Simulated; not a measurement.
# MgSiHO3 at 4 levels of theory: results, times and hardware

MgSiHO3 has 6 atoms, and is taken here with a charge of +1 and with spin multiplicity 1. A run at the CCSD(T)/def2-SVP level (83 basis functions) took 20 s, on 1 thread of an AMD EPYC (Zen 3).

Neighbour distances: Mg–Si 2.65 Å, Si–O 1.51 to 1.78 Å, Mg–O 1.87 to 1.96 Å, O–H 0.97 Å. Single points, computed with an electronic-structure code. Each one ran with 1 thread of an AMD EPYC (Zen 3).
- PBE0 (def2-TZVPD, 207 functions; also forces): 28 s; energy −715.36935 hartree, HOMO–LUMO gap 3.86 eV
- MP2 (def2-TZVPP, 181 functions; 9 frozen orbitals): 17 s; energy −714.72826 hartree, correlation energy −1.00203 hartree
- CCSD(T) (def2-SVP, 83 functions; 9 frozen orbitals): 20 s; energy −713.94291 hartree, correlation energy −0.69303 hartree

No ratio to PBE0/def2-TZVPD is drawn for MP2/def2-TZVPP or CCSD(T)/def2-SVP, since the runs differ in settings.

Another geometry was used too. Neighbour distances: Mg–Si 2.59 Å, Si–O 1.50 to 1.72 Å, Mg–O 1.83 to 1.97 Å, O–H 0.97 Å. Single point, computed with an electronic-structure code. Settings: def2-SVP (83 functions); no search from other starts. r²SCAN-D4 took 5.1 s on 1 thread of an AMD EPYC (Zen 3). Result: energy −715.21335 hartree.

The CCSD(T)/def2-SVP run was launched with `dft run input.yaml --threads 1 --pin off --max-ram 2610MiB --events-out events.jsonl --progress --plain --runs-dir runs`.

Each time is the wall time of a single run on a host shared with other jobs, which makes it rough. The times of the program are those of a development build of December 2026. Unless noted, its times include a search for a lower state from other starts. The results hold for the settings shown, and need not be converged.
